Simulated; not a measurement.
# Timings for C5H4BNO: r²SCAN, CCSD(T) and more

C5H4BNO (SMILES Bc1cnc(C#C)o1) has 12 atoms, and is taken here as neutral and with spin multiplicity 1. A run at the CCSD(T)/def2-SVP level (132 basis functions) took 31 s, on 2 threads of an Arm Neoverse V2. Every run below took under a minute.

Neighbour distances include: C–O 1.34 to 1.39 Å, C–N 1.32 to 1.36 Å, C–C 1.21 to 1.42 Å, B–C 1.52 Å. Single points, computed with an electronic-structure code. Each run used 2 threads of an Arm Neoverse V2.
- MP2 (def2-TZVPP, 304 functions; 8 frozen orbitals): 11 s; energy −346.97971 hartree, correlation energy −1.28430 hartree
- CCSD(T) (def2-SVP, 132 functions; 8 frozen orbitals): 31 s; energy −346.43439 hartree, correlation energy −1.13341 hartree

No ratio is drawn from the two times, since the runs differ in settings.

Another geometry was used too. Neighbour distances include: C–O 1.34 to 1.37 Å, C–N 1.31 to 1.35 Å, C–C 1.20 to 1.41 Å, B–C 1.52 Å. Single point, computed with an electronic-structure code. Settings: def2-SVP (132 functions); no search from other starts. r²SCAN-D4 took 2.4 s on 2 threads of an Arm Neoverse V2. Result: energy −347.20346 hartree, HOMO–LUMO gap 3.50 eV.

The CCSD(T)/def2-SVP run was launched with `dft run input.yaml --threads 2 --pin off --max-ram 5220MiB --events-out events.jsonl --progress --plain --runs-dir runs`.

Times are wall-clock times, each measured once on a host shared with other jobs, which makes it rough. The program was a development build of December 2026, and later builds may differ in speed. Unless noted, its times include a search for a lower state from other starts. Results belong to these settings; their convergence is not shown here.
